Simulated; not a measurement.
# Timings for CH4ISi: r²SCAN, CCSD(T) and more

CH4ISi (SMILES [CH2][SiH2]I) has 7 atoms, and is taken here as neutral and with spin multiplicity 2. A run at the CCSD(T)/def2-SVP level (78 basis functions) finished in 7.2 s, on 1 thread of an AMD EPYC 9R45 (Zen 5). Every run below took under ten seconds.

Neighbour distances: Si–I 2.48 Å, Si–C 1.84 Å, Si–H 1.49 Å, C–H 1.10 Å. Single points, computed with an electronic-structure code. Settings: unrestricted; core potential. Hardware for each run: 1 thread of an AMD EPYC 9R45 (Zen 5).
- PBE0 (def2-TZVPD, 175 functions; also forces): 5.1 s; energy −627.55816 hartree, dipole 1.80 D
- MP2 (def2-TZVPP, 179 functions; 10 frozen orbitals): 3.3 s; energy −626.58324 hartree, correlation energy −0.76187 hartree
- CCSD(T) (def2-SVP, 78 functions; 10 frozen orbitals): 7.2 s; energy −626.04392 hartree, correlation energy −0.38159 hartree

No ratio to PBE0/def2-TZVPD is drawn for MP2/def2-TZVPP or CCSD(T)/def2-SVP, since the runs differ in settings.

Another geometry was used too. Neighbour distances: Si–I 2.50 Å, Si–C 1.83 Å, Si–H 1.45 Å, C–H 1.08 Å. Single point, computed with an electronic-structure code. Settings: def2-SVP (78 functions); unrestricted; no search from other starts; core potential. r²SCAN-D4 took 1.2 s on 1 thread of an AMD EPYC 9R45 (Zen 5). Result: energy −627.62636 hartree.

The CCSD(T)/def2-SVP run was launched with `dft run input.yaml --threads 1 --pin off --max-ram 2610MiB --events-out events.jsonl --progress --plain --runs-dir runs`.

Each time is the wall time of a single run on a host shared with other jobs, which makes it rough. The program was a development build of December 2026, and later builds may differ in speed. Unless noted, its times include a search for a lower state from other starts. The results hold for the settings shown, and need not be converged.
